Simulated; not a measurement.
# The cost of calculations on CdPbF6

The system is a crystal of composition CdPbF6. A run at the r²SCAN level (8 atoms, 6×6×6 k mesh) finished in 19 s, on 2 threads of an Arm Neoverse V1. Every run below took under five minutes.

Cell: 8 atoms, space group R-3, edges of 5.961 Å, angles of 52.8°, 15.56 Å³ per atom. Single points with forces, stress and bands on a path, computed with an electronic-structure code. Settings: a 6×6×6 k mesh; no spin polarisation. Each run used 2 threads of an Arm Neoverse V1.

| Method | Basis | Gap (eV) | Pressure (GPa) | Largest force (eV/Å) | Wall time |
| --- | --- | --- | --- | --- | --- |
| PBE | PAW, 420 eV | 2.53 | 4.6 | 0.303 | 7.9 s |
| r²SCAN | PAW, 500 eV | 3.07 | 0.0 | 0.001 | 19 s |

No ratio is drawn from the two times, since the runs differ in settings.

Starting cell: 8 atoms, space group R-3, edges of 5.949 Å, angles of 54.5°, 16.20 Å³ per atom. Relaxation of cell and atoms, run with an electronic-structure code. Further output: fields on a grid. Settings: plane waves to 500 eV with PAW; a 6×6×6 k mesh; no spin polarisation. r²SCAN+rVV10 took 1.8 min on 4 threads of an Arm Neoverse V1. Result: relaxed volume 14.82 Å³/atom, gap 3.04 eV.

The r²SCAN run was launched with `dft run input.yaml --threads 2 --pin off --max-ram 3686MiB --backend cpu --events-out ev --progress --plain --runs-dir out`.

Times are wall-clock times, each measured once on a shared host, where other jobs can slow it. The program was a development build of December 2026, and later builds may differ in speed. Gaps are read on the k mesh, which can miss the band edges. The results hold for the settings shown, and need not be converged.
